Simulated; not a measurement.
# What PBE and B3LYP cost for CH9BOSi

CH9BOSi has 13 atoms, and is taken here as neutral and with spin multiplicity 1. A geometry optimisation at the B3LYP-D4/6-31G* level (82 basis functions) needed 72 s, on 1 thread of an Arm Neoverse V1. Every run below took under five minutes.

Neighbour distances at the start include: Si–O 1.67 Å, B–C 1.59 Å, Si–H 1.48 to 1.49 Å, O–H 0.98 Å. No bond of normal length joins CH5B and SiH4O, which come within 2.18 Å. Geometry optimisation, run with an electronic-structure code. Settings: 6-31G* (82 functions). B3LYP-D4 took 72 s on 1 thread of an Arm Neoverse V1. Result: energy −433.11720 hartree, dipole 3.80 D.

Neighbour distances at the start include: Si–O 1.70 Å, B–C 1.59 Å, Si–H 1.50 to 1.51 Å, O–H 0.99 Å. No bond of normal length joins CH5B and SiH4O, which come within 2.21 Å. Geometry optimisation, computed with an electronic-structure code. Settings: def2-SVP (105 functions). PBE took 9.3 s on 2 threads of an AMD EPYC 9R45 (Zen 5). Result: energy −432.54592 hartree, dipole 3.51 D.

The B3LYP-D4/6-31G* run was launched with `dft run input.yaml --threads 1 --pin off --max-ram 2048MiB --backend cpu --events-out ev --progress --plain --runs-dir out`.

Times are wall-clock times, each measured once on a host shared with other jobs, which makes it rough. The program was a development build of December 2026, and later builds may differ in speed. Unless noted, its times include a search for a lower state from other starts. Results belong to these settings; their convergence is not shown here.
